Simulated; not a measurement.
# How long does CCSD(T) take for GeSi2NH7?

GeSi2NH7 (SMILES [SiH3][N]([SiH3])[GeH]) has 11 atoms, and is taken here as neutral and with spin multiplicity 1. A run at the CCSD(T)/def2-TZVPP level (261 basis functions) finished in 2.7 min, on 4 threads of an Arm Neoverse V2. Every run below took under five minutes.

Neighbour distances: Ge–N 1.85 Å, Si–N 1.74 to 1.75 Å, Ge–H 1.61 Å, Si–H 1.48 to 1.49 Å. Single points, run with an electronic-structure code. Each run used 4 threads of an Arm Neoverse V2.

| Method | Basis | Energy (hartree) | Correlation energy (hartree) | HOMO–LUMO gap (eV) | Dipole (D) | Wall time | Notes |
| --- | --- | --- | --- | --- | --- | --- | --- |
| BLYP-D4 | def2-TZVPP (261 functions) | −2715.06573 | – | 2.69 | – | 3.0 s |  |
| revPBE-D4 | def2-TZVPP (261 functions) | −2714.74059 | – | 2.73 | – | 3.2 s |  |
| B97M-V | def2-TZVPP (261 functions) | −2714.46975 | – | 3.07 | – | 10 s |  |
| r²SCAN-D4 | def2-TZVPP (261 functions) | −2714.91991 | – | 3.02 | 0.15 | 7.0 s | also forces |
| HSE06-D4 | def2-TZVPP (261 functions) | −2714.42868 | – | 3.77 | – | 4.8 s |  |
| PBE0-D4 | def2-TZVPP (261 functions) | −2714.44534 | – | 4.54 | – | 4.9 s |  |
| r²SCAN0-D4 | def2-TZVPP (261 functions) | −2714.88696 | – | 4.75 | – | 7.0 s |  |
| PBE-QIDH | def2-TZVPP (261 functions) | −2713.93212 | – | – | – | 9.0 s | 20 frozen orbitals |
| MP2 | def2-QZVPP (496 functions) | −2712.89888 | −0.99845 | – | – | 25 s | 20 frozen orbitals |
| RPA@PBE | def2-TZVPP (261 functions) | −2712.98265 | −1.22207 | – | – | 5.5 s | 20 frozen orbitals |
| CCSD(T) | def2-TZVPP (261 functions) | −2712.61582 | −0.77896 | – | – | 2.7 min | 20 frozen orbitals |

At the same numerical settings on the same kind of machine, PBE-QIDH/def2-TZVPP took about 3.0 times as long as BLYP-D4/def2-TZVPP, RPA@PBE/def2-TZVPP about 1.8 times and CCSD(T)/def2-TZVPP about 54 times. No ratio to BLYP-D4/def2-TZVPP is drawn for r²SCAN-D4/def2-TZVPP or MP2/def2-QZVPP, since the runs differ in settings.

Neighbour distances at the start: Ge–N 1.88 Å, Si–N 1.78 Å, Ge–H 1.63 Å, Si–H 1.50 to 1.51 Å. Geometry optimisations, run with an electronic-structure code. Settings: def2-SVP (117 functions).

| Method | Energy (hartree) | Dipole (D) | Wall time | Hardware |
| --- | --- | --- | --- | --- |
| PBE-D4 | −2713.79107 | 0.18 | 38 s | 1 thread, Arm Neoverse V2 |
| r²SCAN-D4 | −2714.38853 | 0.15 | 78 s | 1 thread, Arm Neoverse V2 |
| PBE0-D4 | −2713.91019 | 0.06 | 92 s | 1 thread, Arm Neoverse N1 |

No ratio to PBE-D4 is drawn for r²SCAN-D4 or PBE0-D4, because of different hardware or possibly different numbers of steps.

The CCSD(T)/def2-TZVPP run was launched with `dft run in.yaml --threads 4 --pin off --events-out ev --progress --plain --max-ram 10444MiB`.

Times are wall-clock times, each measured once on a host shared with other jobs, which makes it rough. The program was a development build of December 2026, and later builds may differ in speed. Unless noted, its times include a search for a lower state from other starts. The results hold for the settings shown, and need not be converged.
